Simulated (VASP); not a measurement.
# The cost of calculations on TiSi16O32

The system is a supercell of composition TiSi16O32 with a charge of +1 per cell. A run at the r²SCAN level (49 atoms, 1×1×1 k mesh) needed 42 min in VASP, with 1 MPI rank on an Intel Xeon.

Cell: 49 atoms, edges of 10.098 Å, angles of 119.6°, 119.6° and 90.7°, 14.95 Å³ per atom. Single points with forces, stress and populations, run with VASP 6.6.1. Settings: a 1×1×1 k mesh; spin-polarised; total moment held.
- PBE (plane waves to 520 eV with PAW (O, Si, Ti_sv)): 12 min with 1 MPI rank on an AMD EPYC (Zen 5); largest force 0.117 eV/Å, net moment 1.00 μB
- r²SCAN (plane waves to 580 eV with PAW (O, Si, Ti_sv)): 42 min with 1 MPI rank on an Intel Xeon; largest force 0.442 eV/Å, net moment 1.00 μB

No cost ratio is given, since the runs differ in hardware and settings. The time of r²SCAN includes a first step with PBE, which took 15 min.

Each step of the r²SCAN run was launched with `mpirun -np 1 vasp_gam > vasp.out`.

Each time is the wall time of a single run on a shared host, where other jobs can slow it. The 1×1×1 mesh is coarse, and a denser one would cost more. The results hold for the settings shown, and need not be converged.
